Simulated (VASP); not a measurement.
# The cost of calculations on SmC

The system is a periodic cell of composition SmC. A run at the r²SCAN level (2 atoms, 3×3×2 shifted k mesh) finished in 3.9 min in VASP, with 1 MPI rank on an Intel Xeon. Every run below took under five minutes.

Cell: 2 atoms, space group P1, edges of 2.758, 2.868 and 4.658 Å, angles of 91°, 89.6° and 121.4°, 15.73 Å³ per atom. Single points with forces, stress and populations, run with VASP 6.6.1. Settings: a 3×3×2 shifted k mesh; spin-polarised.

| Method | Basis | Gap (eV) | Pressure (GPa) | Largest force (eV/Å) | Net moment (μB) | Wall time | Hardware | Notes |
| --- | --- | --- | --- | --- | --- | --- | --- | --- |
| PBE | PAW (C, Sm), 600 eV | none | 2.5 | 0.280 | 5.30 | 2.1 min | 1 MPI rank, Intel Xeon Platinum 8259CL (Cascade Lake) | also fields on a grid |
| r²SCAN | PAW (C, Sm), 800 eV | none | 1.4 | 0.450 | 5.44 | 3.9 min | 1 MPI rank, Intel Xeon |  |

No ratio is drawn from the two times, since the runs differ in hardware and settings. The time of r²SCAN includes a first step with PBE, which took 61 s.

Each step of the r²SCAN run was launched with `mpirun -np 1 vasp_std > vasp.out`.

Times are wall-clock times, each measured once on a shared host, where other jobs can slow it. The 3×3×2 mesh is coarse, and a denser one would cost more. Some runs may not have reached the lowest state. The results hold for the settings shown, and need not be converged.
